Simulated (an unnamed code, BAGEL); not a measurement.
# How long does r²SCAN take for CH6BNS?

CH6BNS (SMILES CSBN) has 10 atoms, and is taken here as neutral and with spin multiplicity 3, which need not be its ground state. A run at the r²SCAN-D4/def2-SVP level (90 basis functions) needed 5.1 s in the unnamed code, on 2 threads of an Intel Xeon at 2.5 GHz (Skylake/Cascade Lake). Every run below took under ten seconds.

Neighbour distances include: C–S 1.83 Å, B–S 1.80 Å, B–N 1.38 Å, N–H 1.00 to 1.01 Å. Single point, run with the unnamed code. Settings: def2-SVP (90 functions); unrestricted; no search from other starts. r²SCAN-D4 took 5.1 s on 2 threads of an Intel Xeon at 2.5 GHz (Skylake/Cascade Lake). Result: energy −519.06949 hartree.

Neighbour distances include: C–S 1.83 Å, B–S 1.80 Å, B–N 1.38 Å, N–H 1.00 to 1.01 Å. Single point, run with BAGEL 1.2.2. Settings: def2-SVP (90 functions); restricted open-shell; density fitting with qzvpp-jkfit. HF took 3.9 s on 1 thread of an Arm Neoverse V2. Result: energy −517.66515 hartree, dipole 3.46 D.

The r²SCAN-D4 run was launched with `dft run input.yaml --threads 2 --pin off --max-ram 4350MiB --events-out events.jsonl --progress --plain --runs-dir runs`.

Times are wall-clock times, each measured once on a host shared with other jobs, which makes it rough. The times of the unnamed code are those of a development build of December 2026. Results belong to these settings; their convergence is not shown here.
